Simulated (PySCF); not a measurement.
# C2H3Cu at 6 levels of theory: results, times and hardware

C2H3Cu has 6 atoms, and is taken here as neutral and with spin multiplicity 1. A run at the B3LYP-D3(BJ)/ma-def2-TZVP level (137 basis functions) took 3.4 s in PySCF, on 1 thread of an Arm Neoverse V1. Every run below took under ten seconds.

Neighbour distances: Cu–C 1.87 Å, C–C 1.34 Å, C–H 1.10 Å. Single points, run with PySCF 2.14.0 (with in-house routines). Settings: ma-def2-TZVP (137 functions); density fitting. Each run used 1 thread of an Arm Neoverse V1.
- LDA: 9.3 s; energy −1715.03232 hartree, HOMO–LUMO gap 2.51 eV, dipole 1.58 D
- OPBE: 8.9 s; energy −1718.92783 hartree, HOMO–LUMO gap 2.56 eV, dipole 2.26 D
- HF: 1.2 s; energy −1716.37462 hartree, HOMO–LUMO gap 8.89 eV, dipole 4.15 D
- B3LYP-D3(BJ): 3.4 s; energy −1718.57695 hartree, HOMO–LUMO gap 3.98 eV, dipole 2.18 D
- CAM-B3LYP-D3(BJ): 4.3 s; energy −1718.57064 hartree, HOMO–LUMO gap 6.57 eV, dipole 2.59 D
- PBE0-D3(BJ): 3.5 s; energy −1718.16983 hartree, HOMO–LUMO gap 4.42 eV, dipole 2.48 D

At the same numerical settings on the same kind of machine, PBE0-D3(BJ) took about 0.38 times as long as LDA. A ratio under one can come from fewer iterations or a quieter host.

Times are wall-clock times, each measured once on a host shared with other jobs, which makes it rough. The results hold for the settings shown, and need not be converged.
